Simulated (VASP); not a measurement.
# How long does r²SCANh take for K8Ta8HO24?

The system is a supercell of composition K8Ta8HO24. A run at the r²SCANh level (41 atoms, 1×1×1 k mesh) needed 23 min in VASP, on one NVIDIA H100 GPU and 4 MPI ranks on an AMD EPYC 7R13 (Zen 3).

Cell: 41 atoms, edges of 8.046 Å, angles of 90°, 12.71 Å³ per atom. Single points with forces, stress and populations, run with VASP 6.6.1. Settings: a 1×1×1 k mesh; spin-polarised; total moment held.
- PBE (plane waves to 520 eV with PAW (H, K_sv, O, Ta_pv)): 4.0 min with 1 MPI rank on an AMD EPYC (Zen 5); pressure 5.7 GPa, largest force 0.150 eV/Å, net moment 1.00 μB
- r²SCANh (plane waves to 580 eV with PAW (H, K_sv, O, Ta_pv); PRECFOCK = Fast; also fields on a grid): 23 min on one NVIDIA H100 GPU and 4 MPI ranks on an AMD EPYC 7R13 (Zen 3); pressure −0.7 GPa, largest force 0.435 eV/Å, net moment 1.00 μB

No cost ratio is given, since the runs differ in hardware and settings. The time of r²SCANh includes a first step with PBE, which took 4.1 min. A busy host probably lengthened the run of r²SCANh.

Each step of the r²SCANh run was launched with `mpirun -np 4 vasp_gam > vasp.out`.

Times are wall-clock times, each measured once on a host shared with other jobs, which makes it rough. Other jobs may have used the GPU too. The 1×1×1 mesh is coarse, and a denser one would cost more. The results hold for the settings shown, and need not be converged.
